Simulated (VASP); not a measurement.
# Timings for Li16SbS6: PBEsol and r²SCAN

The system is a supercell of composition Li16SbS6 with a charge of +1 per cell. A run at the r²SCAN level (23 atoms, 2×2×2 shifted k mesh) took 12 min in VASP, with 1 MPI rank on an Intel Xeon.

Cell: 23 atoms, edges of 11.314, 5.657 and 5.657 Å, angles of 90°, 15.74 Å³ per atom. Single points with forces and stress, computed with VASP 6.6.1. Settings: a 2×2×2 shifted k mesh; no spin polarisation. Each run used 1 MPI rank on an Intel Xeon.

| Method | Basis | Largest force (eV/Å) | Wall time | Notes |
| --- | --- | --- | --- | --- |
| PBEsol | PAW (Li_sv, S, Sb), 650 eV | 3.892 | 2.9 min |  |
| r²SCAN | PAW (Li_sv, S, Sb), 720 eV | 4.085 | 12 min | also fields on a grid |

No ratio is drawn from the two times, since the runs differ in settings. The forces show that the atoms are well away from equilibrium. The time of r²SCAN includes a first step with PBE, which took 3.3 min.

Each step of the r²SCAN run was launched with `mpirun -np 1 vasp_std > vasp.out`.

Each time is the wall time of a single run on a shared host, where other jobs can slow it. The results hold for the settings shown, and need not be converged.
